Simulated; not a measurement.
The cost of calculations on B2H2Cl

B2H2Cl has 5 atoms, and is taken here as neutral and with spin multiplicity 2. A run at the CCSD(T)/def2-TZVPP level (132 basis functions) took 39 s, on 2 threads of an Arm Neoverse V2.

Neighbour distances: B–Cl 1.68 Å, B–B 1.52 Å. No bond of normal length joins B2Cl, H and H, which come within 3.63 Å. Single points, run with an electronic-structure code. Settings: def2-TZVPP (132 functions); unrestricted. Each one ran with 2 threads of an Arm Neoverse V2.

Method     Energy (hartree)  Correlation energy (hartree)  Wall time  Notes
PBE-D4     −510.51116        –                             12 s
r²SCAN-D4  −510.72313        –                             52 s
B3LYP-D4   −510.80207        –                             15 s
PBE0-D4    −510.56036        –                             17 s
ωB97M-V    −510.71712        –                             51 s
CCSD(T)    −510.14491        −0.35559                      39 s       7 frozen orbitals

No ratio to PBE-D4 is drawn for the higher levels, because of different settings or searches for a lower state. ⟨S²⟩ of the unrestricted determinant reaches 2.75, against 0.75 for a pure spin state.

The CCSD(T) run was launched with:
    dft run in.yaml --threads 2 --pin off --events-out ev --progress --plain --max-ram 4352MiB

Times are wall-clock times, each measured once on a shared host, where other jobs can slow it. The times of the program are those of a development build of December 2026. Unless noted, its times include a search for a lower state from other starts. The results hold for the settings shown, and need not be converged.
